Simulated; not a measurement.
Timings for GeSiNH2F2: HF and r²SCAN

GeSiNH2F2 (SMILES F[SiH]1[NH][Ge]1[F]) has 7 atoms, and is taken here as neutral and with spin multiplicity 2. A run at the r²SCAN-D4/def2-SVP level (102 basis functions) finished in 1.8 s, on 2 threads of an Intel Xeon 6975P-C (Granite Rapids). Every run below took under ten seconds.

Neighbour distances include: Ge–Si 2.75 Å, Ge–F 1.84 Å, Ge–N 1.93 Å, Si–F 1.62 Å. Single points, computed with an electronic-structure code. Settings: unrestricted. Each run used 2 threads of an Intel Xeon 6975P-C (Granite Rapids).

Method     Basis                     Energy (hartree)  Wall time  Notes
r²SCAN-D4  def2-SVP (102 functions)  −2621.50726       1.8 s      no search from other starts
HF         STO-3G (44 functions)     −2588.28957       0.46 s

No cost ratio is given, since the runs differ in settings.

The r²SCAN-D4/def2-SVP run was launched with:
    dft run input.yaml --threads 2 --pin off --max-ram 4350MiB --events-out events.jsonl --progress --plain --runs-dir runs

Each time is the wall time of a single run on a shared host, where other jobs can slow it. The times of the program are those of a development build of December 2026. Unless noted, its times include a search for a lower state from other starts. The results hold for the settings shown, and need not be converged.
